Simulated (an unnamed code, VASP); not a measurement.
# BaH6Te: results and run times by method

The system is a crystal of composition BaH6Te. A relaxation of cell and atoms at the r²SCAN+rVV10 level (8 atoms, 6×6×6 k mesh) took 24 min in VASP, with 1 MPI rank on an Intel Xeon 6975P-C (Granite Rapids).

Starting cell: 8 atoms, space group R-3, edges of 4.720 Å, angles of 94.3°, 13.03 Å³ per atom. Relaxation of cell and atoms, run with VASP 6.6.1. Settings: plane waves to 600 eV with PAW (Ba_sv, H, Te); a 6×6×6 k mesh; no spin polarisation. r²SCAN+rVV10 took 24 min with 1 MPI rank on an Intel Xeon 6975P-C (Granite Rapids). Result: relaxed volume 14.10 Å³/atom, gap 0.40 eV.

The time of r²SCAN+rVV10 includes a first step with PBE, which took 36 s.

Starting cell: 8 atoms, space group R-3, edges of 5.124 Å, angles of 98°, 16.27 Å³ per atom. Relaxation of cell and atoms, computed with the unnamed code. Further output: fields on a grid. Settings: plane waves to 420 eV with PAW; a 4×4×4 k mesh; no spin polarisation. PBEsol result: relaxed volume 13.03 Å³/atom, gap 0.17 eV.

Each step of the r²SCAN+rVV10 run was launched with `mpirun -np 1 vasp_std > vasp.out`.

Each time is the wall time of a single run on a shared host, where other jobs can slow it. The unnamed code was a development build of December 2026. Gaps are read on the k mesh, which can miss the band edges. Results belong to these settings; their convergence is not shown here.
